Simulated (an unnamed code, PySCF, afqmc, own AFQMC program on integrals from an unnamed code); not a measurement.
# Timings for H2O: PBE, CCSD(T) and more

H2O has 3 atoms, and is taken here with a charge of +1 and with spin multiplicity 2. A run at the CCSD(T)/def2-QZVPP level (117 basis functions) took 2.0 s in the unnamed code, on 4 threads of an Arm Neoverse V2.

Neighbour distances: O–H 1.00 Å. The geometry need not be a minimum. Single points, run with the unnamed code.

| Method | Basis | Energy (hartree) | Correlation energy (hartree) | Wall time | Hardware | Notes |
| --- | --- | --- | --- | --- | --- | --- |
| PBE | cc-pVDZ (24 functions) | −75.88795 | – | 0.15 s | 1 thread, AMD EPYC 9B45 (Zen 5) | unrestricted |
| B97M-V | cc-pVDZ (24 functions) | −75.95086 | – | 0.42 s | 1 thread, AMD EPYC 9B45 (Zen 5) | unrestricted |
| r²SCAN | cc-pVDZ (24 functions) | −75.93804 | – | 0.30 s | 1 thread, AMD EPYC 9B45 (Zen 5) | unrestricted |
| HF | cc-pVDZ (24 functions) | −75.63373 | – | 0.83 s | 1 thread, AMD EPYC 9B45 (Zen 5) | unrestricted |
| B3LYP | cc-pVDZ (24 functions) | −75.97280 | – | 0.15 s | 1 thread, AMD EPYC 9B45 (Zen 5) | unrestricted |
| PBE0 | cc-pVDZ (24 functions) | −75.89489 | – | 0.15 s | 1 thread, AMD EPYC 9B45 (Zen 5) | unrestricted |
| ωB97M-V | cc-pVDZ (24 functions) | −75.94395 | – | 0.42 s | 1 thread, AMD EPYC 9B45 (Zen 5) | unrestricted |
| B2PLYP | cc-pVDZ (24 functions) | −75.91082 | – | 0.18 s | 1 thread, AMD EPYC 9B45 (Zen 5) | 1 frozen orbital; unrestricted |
| MP2 | def2-SVPD (39 functions) | −75.72489 | −0.15690 | 0.24 s | 1 thread, AMD EPYC 7R13 (Zen 3) | 1 frozen orbital; unrestricted |
| RPA@PBE | cc-pVDZ (24 functions) | −75.89002 | −0.26145 | 0.18 s | 1 thread, AMD EPYC 9B45 (Zen 5) | 1 frozen orbital; unrestricted |
| SC-NEVPT2(3,3) | cc-pVDZ (24 functions) | −75.78967 | – | 0.09 s | 1 thread, AMD EPYC 9B45 (Zen 5) | frozen core; restricted open-shell |
| CCSD(T) | cc-pVDZ (24 functions) | −75.80610 | −0.17237 | 0.30 s | 1 thread, AMD EPYC 9B45 (Zen 5) | 1 frozen orbital; unrestricted |
| CCSD(T) | def2-QZVPP (117 functions) | −75.89828 | −0.23352 | 2.0 s | 4 threads, Arm Neoverse V2 | 1 frozen orbital; unrestricted |
| CCSDT | cc-pVDZ (24 functions) | −75.80634 | −0.17262 | 4.2 s | 1 thread, AMD EPYC 7R13 (Zen 3) | 1 frozen orbital; unrestricted; also forces |
| CCSDT(Q) | cc-pVDZ (24 functions) | −75.80657 | −0.17284 | 1.7 s | 1 thread, AMD EPYC 9B45 (Zen 5) | 1 frozen orbital; unrestricted |
| CCSDTQ | 6-31G (13 functions) | −75.69161 | −0.10580 | 6.5 s | 1 × NVIDIA H100 + 1 thread, AMD EPYC 7R13 (Zen 3) | 1 frozen orbital; unrestricted |
| full CI | cc-pVDZ (24 functions) | −75.80655 | – | 16 s | 1 thread, AMD EPYC 9B45 (Zen 5) | 1 frozen orbital; restricted open-shell |

No ratio to PBE/cc-pVDZ is drawn for the higher levels, because of different hardware or settings or searches for a lower state. CCSDT(Q)/cc-pVDZ lies 0.47 millihartree below CCSD(T)/cc-pVDZ.

Neighbour distances at the start: O–H 1.00 Å. Geometry optimisations, run with the unnamed code. Settings: unrestricted.

| Method | Basis | Energy (hartree) | Correlation energy (hartree) | Wall time | Hardware | Notes |
| --- | --- | --- | --- | --- | --- | --- |
| PBE-D4 | def2-TZVPP (59 functions) | −75.91868 | – | 5.1 s | 1 thread, Intel Xeon Platinum 8259CL (Cascade Lake) |  |
| r²SCAN-D4 | def2-TZVPP (59 functions) | −75.96763 | – | 5.7 s | 1 thread, Intel Xeon Platinum 8259CL (Cascade Lake) |  |
| B3LYP-D4 | def2-TZVPP (59 functions) | −76.00348 | – | 3.3 s | 1 thread, Intel Xeon Platinum 8259CL (Cascade Lake) |  |
| B2PLYP | def2-TZVPP (59 functions) | −75.95304 | – | 9.1 s | 1 thread, Intel Xeon Platinum 8259CL (Cascade Lake) | 1 frozen orbital |
| MP2 | def2-TZVPP (59 functions) | −75.85836 | −0.19666 | 3.3 s | 1 thread, Intel Xeon Platinum 8259CL (Cascade Lake) | 1 frozen orbital |
| CCSD(T) | cc-pV(T+d)Z | −75.87702 | −0.21923 | 9.0 s | 2 threads, Arm Neoverse V2 | 1 frozen orbital |

No ratio to PBE-D4/def2-TZVPP is drawn for the higher levels, because of different hardware or settings or possibly different numbers of steps.

Neighbour distances: O–H 1.00 Å. The geometry need not be a minimum. Single points, computed with afqmc (an in-house AFQMC program). Settings: unrestricted; 7 correlated electrons; integrals made beforehand.

| Method | Basis | Energy (hartree) | Hardware | Notes |
| --- | --- | --- | --- | --- |
| AFQMC/HF | 6-31G (13 functions) | −75.69210 | 1 × NVIDIA H100 + 2 threads, AMD EPYC 7R13 (Zen 3) | phaseless, with the HF trial state; statistical error 0.80 millihartree |
| AFQMC/HF | cc-pVDZ (24 functions) | −75.80611 | 1 thread, Arm Neoverse V1 | phaseless, with the HF trial state; statistical error 1.00 millihartree |

Another geometry was used too. Neighbour distances: O–H 1.01 Å. Single points, computed with PySCF 2.14.0 (with in-house routines). Settings: unrestricted. Each one ran with 1 thread of an Arm Neoverse V1.

| Method | Basis | Energy (hartree) | Correlation energy (hartree) | Notes |
| --- | --- | --- | --- | --- |
| PBE-D3(BJ) | ma-def2-TZVP (47 functions) | −75.91617 | – | density fitting |
| r²SCAN-D3(BJ) | ma-def2-TZVP (47 functions) | −75.96501 | – | density fitting |
| HF | aug-cc-pVTZ (92 functions) | −75.65800 | – | density fitting |
| B3LYP-D3(BJ) | ma-def2-TZVP (47 functions) | −76.00102 | – | density fitting |
| MP2 | aug-cc-pVTZ (92 functions) | −75.85959 | −0.20160 | 1 frozen orbital |
| CCSD(T) | aug-cc-pVTZ (92 functions) | −75.88027 | −0.22228 | 1 frozen orbital |

No ratio to PBE-D3(BJ)/ma-def2-TZVP is drawn for the higher levels, because of different settings or a very short run. MP2/aug-cc-pVTZ gives 91 % of the correlation energy of CCSD(T)/aug-cc-pVTZ.

The CCSD(T)/def2-QZVPP run was launched with `dft run in.yaml --threads 4 --pin off --events-out ev --progress --plain --max-ram 9574MiB`.

Times are wall-clock times, each measured once on a shared host, where other jobs can slow it. Other jobs may have used the GPU too. The times of the unnamed code are those of a development build of December 2026. Unless noted, its times include a search for a lower state from other starts. Results belong to these settings; their convergence is not shown here.
